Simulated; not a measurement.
C3H11ClSi: results and run times by method

C3H11ClSi has 16 atoms, and is taken here as neutral and with spin multiplicity 1. A run at the CCSD(T)/def2-TZVPP level (331 basis functions) needed 6.1 min, on 8 threads of an Intel Xeon at 2.5 GHz.

Neighbour distances: Si–C 1.87 Å, Cl–H 1.29 Å, Si–H 1.51 Å, C–H 1.09 Å. No bond of normal length joins C3H10Si and HCl, which come within 1.78 Å. The geometry need not be a minimum. Single points, computed with an electronic-structure code. Each one ran with 8 threads of an Intel Xeon at 2.5 GHz.

Method     Basis                       Energy (hartree)  Correlation energy (hartree)  HOMO–LUMO gap (eV)  Wall time  Notes
LDA        def2-TZVPP (331 functions)  −866.90266        –                             –                   2.9 s
PBE-D4     def2-TZVPP (331 functions)  −870.22645        –                             –                   3.6 s
B97M-V     def2-TZVPP (331 functions)  −870.55293        –                             –                   13 s
r²SCAN-D4  def2-TZVPP (331 functions)  −870.60662        –                             –                   7.0 s
HF         STO-3G (44 functions)       −858.83205        –                             –                   0.46 s
B3LYP-D4   def2-TZVPP (331 functions)  −870.80885        –                             –                   7.5 s
PBE0-D4    def2-TZVPP (331 functions)  −870.32119        –                             9.48                8.5 s
ωB97M-V    def2-TZVPP (331 functions)  −870.60553        –                             –                   14 s
PBE-QIDH   def2-TZVPP (331 functions)  −870.13094        –                             –                   11 s       13 frozen orbitals
MP2        def2-QZVPP (641 functions)  −869.51554        −0.94320                      –                   57 s       13 frozen orbitals
RPA@PBE    def2-TZVPP (331 functions)  −870.02185        −1.53151                      –                   12 s       13 frozen orbitals
CCSD(T)    def2-TZVPP (331 functions)  −869.53681        −0.99231                      –                   6.1 min    13 frozen orbitals

With matching settings and hardware, PBE-QIDH/def2-TZVPP took about 3.0 times as long as PBE-D4/def2-TZVPP, RPA@PBE/def2-TZVPP about 3.2 times and CCSD(T)/def2-TZVPP about 100 times. No ratio to PBE-D4/def2-TZVPP is drawn for MP2/def2-QZVPP, since the runs differ in settings.

The CCSD(T)/def2-TZVPP run was launched with:
    dft run in.yaml --threads 8 --pin off --events-out ev --progress --plain --max-ram 19148MiB

Each time is the wall time of a single run on a host shared with other jobs, which makes it rough. The program was a development build of December 2026, and later builds may differ in speed. Unless noted, its times include a search for a lower state from other starts. The results hold for the settings shown, and need not be converged.
